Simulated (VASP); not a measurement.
# How long does r²SCAN take for MoGa3?

The system is a crystal of composition MoGa3. A run at the r²SCAN level (8 atoms, 6×6×8 k mesh) needed 14 min in VASP, with 1 MPI rank on an Intel Xeon.

Cell: 8 atoms, space group P6_3/mmc, edges of 5.494, 5.494 and 4.769 Å, angles of 90°, 90° and 120°, 15.59 Å³ per atom. Single points with forces and stress, run with VASP 6.6.1. Settings: a 6×6×8 k mesh; no spin polarisation. Each one ran with 1 MPI rank on an Intel Xeon.

| Method | Basis | Gap (eV) | Pressure (GPa) | Largest force (eV/Å) | Wall time |
| --- | --- | --- | --- | --- | --- |
| PBE | PAW (Ga_d, Mo_sv), 500 eV | none | 0.3 | 0.002 | 2.2 min |
| r²SCAN | PAW (Ga_d, Mo_sv), 550 eV | none | −4.0 | 0.017 | 14 min |

No cost ratio is given, since the runs differ in settings. The time of r²SCAN includes a first step with PBE, which took 3.5 min.

Each step of the r²SCAN run was launched with `mpirun -np 1 vasp_std > vasp.out`.

Each time is the wall time of a single run on a host shared with other jobs, which makes it rough. Results belong to these settings; their convergence is not shown here.
